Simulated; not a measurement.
Timings for CH11N3Si: PBE, CCSD(T) and more

CH11N3Si has 16 atoms, and is taken here as neutral and with spin multiplicity 1. A run at the CCSD(T)/def2-TZVPP level (320 basis functions) needed 4.4 min, on 8 threads of an Arm Neoverse V2. Every run below took under five minutes.

Neighbour distances include: Si–N 1.70 to 1.72 Å, C–N 1.46 Å, Si–H 1.50 Å, N–H 1.01 to 1.02 Å. No bond of normal length joins SiN2H6 and CH5N, which come within 2.08 Å. The geometry need not be a minimum. Single points, computed with an electronic-structure code. Each one ran with 8 threads of an Arm Neoverse V2.

Method     Basis                       Energy (hartree)  Correlation energy (hartree)  HOMO–LUMO gap (eV)  Wall time  Notes
LDA        def2-TZVPP (320 functions)  −495.67716        –                             –                   1.1 s
PBE-D4     def2-TZVPP (320 functions)  −498.21414        –                             –                   1.5 s
B97M-V     def2-TZVPP (320 functions)  −498.52419        –                             –                   6.5 s
r²SCAN-D4  def2-TZVPP (320 functions)  −498.48018        –                             –                   2.9 s
HF         STO-3G (40 functions)       −490.62254        –                             –                   0.10 s
B3LYP-D4   def2-TZVPP (320 functions)  −498.67879        –                             –                   1.9 s
PBE0-D4    def2-TZVPP (320 functions)  −498.26563        –                             7.60                2.2 s
ωB97M-V    def2-TZVPP (320 functions)  −498.50052        –                             –                   6.0 s
PBE-QIDH   def2-TZVPP (320 functions)  −498.14982        –                             –                   4.3 s      9 frozen orbitals
MP2        def2-QZVPP (628 functions)  −497.77001        −1.03990                      –                   21 s       9 frozen orbitals
RPA@PBE    def2-TZVPP (320 functions)  −498.27559        −1.62157                      –                   5.0 s      9 frozen orbitals
CCSD(T)    def2-TZVPP (320 functions)  −497.77317        −1.06332                      –                   4.4 min    9 frozen orbitals

On like hardware and at like settings, PBE-QIDH/def2-TZVPP took about 2.8 times as long as PBE-D4/def2-TZVPP, RPA@PBE/def2-TZVPP about 3.3 times and CCSD(T)/def2-TZVPP about 180 times. No ratio to PBE-D4/def2-TZVPP is drawn for MP2/def2-QZVPP, since the runs differ in settings.

The CCSD(T)/def2-TZVPP run was launched with:
    dft run in.yaml --threads 8 --pin off --events-out ev --progress --plain --max-ram 19148MiB

Times are wall-clock times, each measured once on a shared host, where other jobs can slow it. The times of the program are those of a development build of December 2026. Unless noted, its times include a search for a lower state from other starts. Results belong to these settings; their convergence is not shown here.
